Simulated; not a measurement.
# LaHO2 at 2 levels of theory: results, times and hardware

The system is a crystal of composition LaHO2. A relaxation of cell and atoms at the r²SCAN+rVV10 level (8 atoms, 8×8×8 k mesh) finished in 77 s, on 2 threads of an AMD EPYC 7R13 (Zen 3).

Starting cell: 8 atoms, space group I4_1/amd, edges of 7.169 Å, angles of 144.6°, 144.6° and 50.9°, 15.36 Å³ per atom. Relaxation of cell and atoms, run with an electronic-structure code. Settings: plane waves to 500 eV with PAW; an 8×8×8 k mesh; no spin polarisation. r²SCAN+rVV10 took 77 s on 2 threads of an AMD EPYC 7R13 (Zen 3). Result: relaxed volume 15.66 Å³/atom, no gap.

Starting cell: 8 atoms, space group I4_1/amd, edges of 6.021 Å, angles of 135.2°, 135.2° and 65.3°, 13.36 Å³ per atom. Relaxation of cell and atoms, computed with an electronic-structure code. Settings: plane waves to 420 eV with PAW; a 6×6×6 k mesh; no spin polarisation. PBEsol took 68 s on 2 threads of an AMD EPYC 7R13 (Zen 3). Result: relaxed volume 15.36 Å³/atom, no gap.

The r²SCAN+rVV10 run was launched with `dft run input.yaml --threads 2 --pin off --max-ram 29491MiB --backend cpu --events-out ev --progress --plain --runs-dir out`.

Each time is the wall time of a single run on a shared host, where other jobs can slow it. The times of the program are those of a development build of December 2026. Results belong to these settings; their convergence is not shown here.
